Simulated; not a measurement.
Timings for GeNH2S: r²SCAN, CCSD(T) and more

GeNH2S (SMILES [NH2+]=[Ge]=[S]) has 5 atoms, and is taken here with a charge of +1 and with spin multiplicity 1. A run at the CCSD(T)/def2-TZVPP level (149 basis functions) took 97 s, on 1 thread of an AMD EPYC (Zen 3).

Neighbour distances: Ge–S 1.99 Å, Ge–N 1.75 Å, N–H 1.03 Å. Single points, run with an electronic-structure code. Each run used 1 thread of an AMD EPYC (Zen 3).

Method   Basis                       Energy (hartree)  Correlation energy (hartree)  HOMO–LUMO gap (eV)  Wall time  Notes
PBE0     def2-TZVPD (155 functions)  −2530.43736       –                             5.28                14 s       also forces
CCSD(T)  def2-TZVPP (149 functions)  −2528.92773       −0.64857                      –                   97 s       15 frozen orbitals

No ratio is drawn from the two times, since the runs differ in settings.

Another geometry was used too. Neighbour distances: Ge–S 2.03 Å, Ge–N 1.76 Å, N–H 1.02 Å. Single point, run with an electronic-structure code. Settings: def2-SVP (74 functions); no search from other starts. r²SCAN-D4 took 4.2 s on 1 thread of an AMD EPYC (Zen 3). Result: energy −2530.37038 hartree.

The CCSD(T)/def2-TZVPP run was launched with:
    dft run input.yaml --threads 1 --pin off --max-ram 2610MiB --events-out events.jsonl --progress --plain --runs-dir runs

Times are wall-clock times, each measured once on a host shared with other jobs, which makes it rough. The times of the program are those of a development build of December 2026. Unless noted, its times include a search for a lower state from other starts. Results belong to these settings; their convergence is not shown here.
